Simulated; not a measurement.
# The cost of calculations on SiH3

SiH3 has 4 atoms, and is taken here with a charge of +1 and with spin multiplicity 5, which need not be its ground state. A run at the CCSDT(Q)/cc-pVTZ level (76 basis functions) needed 49 s, on 1 thread of an Arm Neoverse V2.

Neighbour distances: Si–H 1.49 to 1.69 Å. The geometry need not be a minimum. Single points, computed with an electronic-structure code.

| Method | Basis | Energy (hartree) | Correlation energy (hartree) | Wall time | Hardware | Notes |
| --- | --- | --- | --- | --- | --- | --- |
| PBE | cc-pVTZ (76 functions) | −290.37273 | – | 1.0 s | 1 thread, Arm Neoverse V2 | unrestricted |
| revPBE | cc-pVTZ (76 functions) | −290.47468 | – | 0.90 s | 1 thread, Arm Neoverse V2 | unrestricted |
| r²SCAN | cc-pVTZ (76 functions) | −290.50465 | – | 2.2 s | 1 thread, Arm Neoverse V2 | unrestricted |
| HF | cc-pVTZ (76 functions) | −289.97417 | – | 1.0 s | 1 thread, Arm Neoverse V2 | unrestricted |
| B3LYP | cc-pVTZ (76 functions) | −290.53612 | – | 0.93 s | 1 thread, Arm Neoverse V2 | unrestricted |
| PBE0 | cc-pVTZ (76 functions) | −290.40016 | – | 0.96 s | 1 thread, Arm Neoverse V2 | unrestricted |
| ωB97M-V | cc-pVTZ (76 functions) | −290.47039 | – | 4.8 s | 1 thread, Arm Neoverse V2 | unrestricted |
| PBE-QIDH | cc-pVTZ (76 functions) | −290.30736 | – | 1.5 s | 1 thread, Arm Neoverse V2 | 5 frozen orbitals; unrestricted |
| RPA@PBE | cc-pVTZ (76 functions) | −290.15969 | −0.20601 | 1.1 s | 1 thread, Arm Neoverse V2 | 5 frozen orbitals; unrestricted |
| MRCISD+Q(6,8) | cc-pVDZ (33 functions) | −290.03200 | – | 1.5 s | 1 thread, Arm Neoverse V2 | frozen core; restricted open-shell; density fitting |
| CCSD(T) | cc-pVTZ (76 functions) | −290.06572 | −0.09154 | 2.3 s | 1 thread, Arm Neoverse V2 | 5 frozen orbitals; unrestricted |
| CCSD(T) | def2-QZVPP (160 functions) | −290.07685 | −0.09577 | 12 s | 4 threads, Arm Neoverse N1 | 5 frozen orbitals; unrestricted |
| CCSDT(Q) | cc-pVTZ (76 functions) | −290.06686 | −0.09268 | 49 s | 1 thread, Arm Neoverse V2 | 5 frozen orbitals; unrestricted |
| CCSDTQ | STO-3G (12 functions) | −286.60308 | −0.03008 | 1.7 s | 1 thread, Arm Neoverse V2 | 5 frozen orbitals; unrestricted |
| full CI | cc-pVDZ (33 functions) | −290.03290 | – | 42 s | 1 thread, Arm Neoverse V2 | 5 frozen orbitals; restricted open-shell |
| full CI | cc-pVDZ (33 functions) | −290.03290 | – | 15 s | 1 × NVIDIA H100 + 1 thread, AMD EPYC 7R13 (Zen 3) | 5 frozen orbitals; restricted open-shell |

No ratio to PBE/cc-pVTZ is drawn for the higher levels, because of different hardware or settings or searches for a lower state. CCSDT(Q)/cc-pVTZ lies 1.14 millihartree below CCSD(T)/cc-pVTZ.

The CCSDT(Q)/cc-pVTZ run was launched with `dft run in.yaml --threads 1 --pin off --events-out ev --progress --plain --max-ram 2393MiB`.

Times are wall-clock times, each measured once on a shared host, where other jobs can slow it. Other jobs may have used the GPU too. The program was a development build of December 2026, and later builds may differ in speed. Unless noted, its times include a search for a lower state from other starts. The results hold for the settings shown, and need not be converged.
